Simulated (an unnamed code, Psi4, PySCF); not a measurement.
# What CCSD(T) cost for C3H5

C3H5 has 8 atoms, and is taken here with a charge of −1 and with spin multiplicity 1. A run at the CCSD(T)/def2-SVPD level (100 basis functions) finished in 22 s in the unnamed code, on 1 thread of an Arm Neoverse V2.

Neighbour distances: C–C 1.46 to 1.52 Å, C–H 1.08 to 1.09 Å. Single points, computed with the unnamed code. Settings: def2-SVPD (100 functions). Hardware for each run: 1 thread of an Arm Neoverse V2.

| Method | Energy (hartree) | Correlation energy (hartree) | HOMO–LUMO gap (eV) | Wall time | Notes |
| --- | --- | --- | --- | --- | --- |
| BLYP | −117.05177 | – | 1.39 | 5.4 s |  |
| SVWN5 | −116.01943 | – | 1.59 | 3.6 s |  |
| r²SCAN | −117.04186 | – | 2.38 | 9.0 s |  |
| HF | −116.27093 | – | 7.31 | 2.5 s |  |
| B3LYP | −117.12663 | – | 2.67 | 5.7 s |  |
| CAM-B3LYP | −117.04829 | – | 4.97 | 6.3 s |  |
| PBE0 | −116.97684 | – | 3.11 | 5.4 s |  |
| MP2 | −116.72615 | −0.45522 | – | 2.8 s | 3 frozen orbitals |
| CCSD(T) | −116.77539 | −0.50447 | – | 22 s | 3 frozen orbitals |

At the same numerical settings on the same kind of machine, r²SCAN took about 2.5 times as long as SVWN5, PBE0 about 1.5 times and MP2 about 0.77 times. A ratio under one can come from fewer iterations or a quieter host. No ratio to SVWN5 is drawn for CCSD(T), since the runs differ in settings. The highest filled level lies above zero in at least one run, where the extra charge is then held only by the finite basis. MP2 gives 90 % of the correlation energy of CCSD(T).

The geometry is the same as above. Single points, run with Psi4 1.11. Settings: def2-SVPD (100 functions).

| Method | Energy (hartree) | HOMO–LUMO gap (eV) | Notes |
| --- | --- | --- | --- |
| PBE | −116.96050 | 1.50 |  |
| ωB97M-V | −117.05109 | 6.21 |  |
| B2PLYP | −116.98033 | – | 3 frozen orbitals; density fitting for correlation |

No ratio to PBE is drawn for ωB97M-V or B2PLYP, since the runs differ in hardware and settings. The highest filled level lies above zero in at least one run, where the extra charge is then held only by the finite basis.

Another geometry was used too. Neighbour distances: C–C 1.51 Å, C–H 1.10 to 1.11 Å. Single points, run with PySCF 2.14.0 (with in-house routines). Settings: ma-def2-TZVP (135 functions); density fitting. Hardware for each run: 1 thread of an AMD EPYC 7B13 (Zen 3).

| Method | Energy (hartree) | HOMO–LUMO gap (eV) |
| --- | --- | --- |
| PBE-D3(BJ) | −117.10730 | 1.28 |
| M06-L | −117.24820 | 1.74 |
| HSE06 | −117.12623 | 2.01 |

On like hardware and at like settings, HSE06 took about as long as PBE-D3(BJ). No ratio to PBE-D3(BJ) is drawn for M06-L, since the runs differ in settings. The highest filled level lies above zero in at least one run, where the extra charge is then held only by the finite basis.

The CCSD(T)/def2-SVPD run was launched with `dft run run.yaml --threads 1 --pin off --max-ram 2610MiB --events-out events.jsonl --progress --plain --runs-dir runs`.

Each time is the wall time of a single run on a shared host, where other jobs can slow it. The times of the unnamed code are those of a development build of December 2026. Unless noted, its times include a search for a lower state from other starts. The results hold for the settings shown, and need not be converged.
